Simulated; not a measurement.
# SnBr2 at 3 levels of theory: results, times and hardware

SnBr2 has 3 atoms, and is taken here as neutral and with spin multiplicity 3, which need not be its ground state. A run at the PBE0-D4/def2-TZVP level (146 basis functions) needed 3.7 s, on 4 threads of an Arm Neoverse V2. Every run below took under ten seconds.

Neighbour distances: Sn–Br 2.62 Å, Br–Br 2.99 Å. Single points, computed with an electronic-structure code. Settings: def2-TZVP (146 functions); unrestricted; no search from other starts; core potential. Each one ran with 4 threads of an Arm Neoverse V2.

| Method | Energy (hartree) | Wall time | Notes |
| --- | --- | --- | --- |
| PBE-D4 | −5361.87123 | 1.8 s | started from an earlier run |
| r²SCAN-D4 | −5362.68923 | 4.7 s | started from an earlier run |
| PBE0-D4 | −5362.05005 | 3.7 s |  |

No ratio to PBE-D4 is drawn for r²SCAN-D4 or PBE0-D4, because of different settings or a start from an earlier run.

The PBE0-D4 run was launched with `dft run in.yaml --threads 4 --pin off --events-out ev --progress --plain --max-ram 3916MiB`.

Times are wall-clock times, each measured once on a shared host, where other jobs can slow it. The times of the program are those of a development build of December 2026. The results hold for the settings shown, and need not be converged.
